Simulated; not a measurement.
# The cost of calculations on C6H7ClFN

C6H7ClFN (SMILES CC(CC#N)=C(F)CCl) has 16 atoms, and is taken here as neutral and with spin multiplicity 1. A run at the CCSD(T)/def2-SVP level (165 basis functions) finished in 85 s, on 4 threads of an Arm Neoverse V1. Every run below took under five minutes.

Neighbour distances include: C–Cl 1.80 Å, C–F 1.34 Å, C–N 1.16 Å, C–C 1.34 to 1.51 Å. Single points, run with an electronic-structure code. Hardware for each run: 4 threads of an Arm Neoverse V1.
- MP2 (def2-TZVPP, 388 functions; 13 frozen orbitals): 19 s; energy −846.40170 hartree, correlation energy −1.59986 hartree
- CCSD(T) (def2-SVP, 165 functions; 13 frozen orbitals): 85 s; energy −845.58475 hartree, correlation energy −1.38711 hartree

No cost ratio is given, since the runs differ in settings.

Another geometry was used too. Neighbour distances include: C–Cl 1.80 Å, C–F 1.36 Å, C–N 1.14 Å, C–C 1.33 to 1.51 Å. Single point, computed with an electronic-structure code. Settings: def2-SVP (165 functions); no search from other starts. r²SCAN-D4 took 2.7 s on 4 threads of an Arm Neoverse V1. Result: energy −846.92864 hartree.

The CCSD(T)/def2-SVP run was launched with `dft run input.yaml --threads 4 --pin off --max-ram 7830MiB --events-out events.jsonl --progress --plain --runs-dir runs`.

Times are wall-clock times, each measured once on a host shared with other jobs, which makes it rough. The times of the program are those of a development build of December 2026. Unless noted, its times include a search for a lower state from other starts. Results belong to these settings; their convergence is not shown here.
